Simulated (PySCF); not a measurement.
# What ωB97X and PBE0 cost for C5H12BO2

C5H12BO2 (SMILES C=CC[BH-](OC)OC) has 20 atoms, and is taken here with a charge of −1 and with spin multiplicity 1. An NMR calculation at the PBE0/pcSseg-1 level (196 basis functions) finished in 27 s in PySCF, on 1 thread of an Arm Neoverse V1. Every run below took under a minute.

Neighbour distances include: C–O 1.37 to 1.38 Å, B–O 1.46 to 1.49 Å, C–C 1.34 to 1.48 Å, B–C 1.66 Å. NMR calculation, computed with PySCF 2.14.0 (with in-house routines). Settings: pcSseg-1 (196 functions); density fitting. PBE0 took 27 s on 1 thread of an Arm Neoverse V1. Result: mean C shielding 102.3 ppm, mean H shielding 28.07 ppm, HOMO–LUMO gap 6.31 eV.

The geometry is the same as above. Single point, computed with PySCF 2.14.0 (with in-house routines). Settings: ma-def2-SVP (204 functions); density fitting; continuum solvent, dichloromethane. ωB97X-D3(BJ) took 14 s on 1 thread of an Arm Neoverse V1. Result: energy −373.10048 hartree, HOMO–LUMO gap 9.68 eV.

Times are wall-clock times, each measured once on a shared host, where other jobs can slow it. The results hold for the settings shown, and need not be converged.
